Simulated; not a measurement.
# What PBE and r²SCAN cost for PtTe2

The system is a crystal of composition PtTe2. A run at the r²SCAN+U level (3 atoms, 5×5×4 k mesh) took 7.2 s, on 2 threads of an Arm Neoverse V2. Every run below took under ten seconds.

Cell: 3 atoms, space group C2/m, edges of 4.128, 4.128 and 4.963 Å, angles of 90°, 90° and 63°, 25.12 Å³ per atom. Single points with forces and stress, run with an electronic-structure code. Settings: a 5×5×4 k mesh.

| Method | Basis | Gap (eV) | Pressure (GPa) | Largest force (eV/Å) | Wall time | Hardware | Notes |
| --- | --- | --- | --- | --- | --- | --- | --- |
| LDA+U | PAW, 420 eV | none | −7.0 | 0.854 | 5.4 s | 2 threads, Arm Neoverse V2 | U = 4 eV on Pt; spin-polarised; also fields on a grid |
| PBE+U | PAW, 420 eV | none | −1.0 | 0.593 | 8.7 s | 2 threads, Intel Xeon 6975P-C (Granite Rapids) | U = 5 eV on Pt; spin-polarised; also populations and fields on a grid |
| r²SCAN+U | PAW, 500 eV | none | −2.2 | 0.362 | 7.2 s | 2 threads, Arm Neoverse V2 | U = 8 eV on Pt; no spin polarisation |

No ratio to PBE+U is drawn for r²SCAN+U, since the runs differ in hardware and settings.

The r²SCAN+U run was launched with `dft run input.yaml --threads 2 --pin off --max-ram 5632MiB --backend cpu --events-out ev --progress --plain --runs-dir out`.

Times are wall-clock times, each measured once on a shared host, where other jobs can slow it. The program was a development build of December 2026, and later builds may differ in speed. With spin, its times can include a search for a lower state. Some runs may not have reached the lowest state. The results hold for the settings shown, and need not be converged.
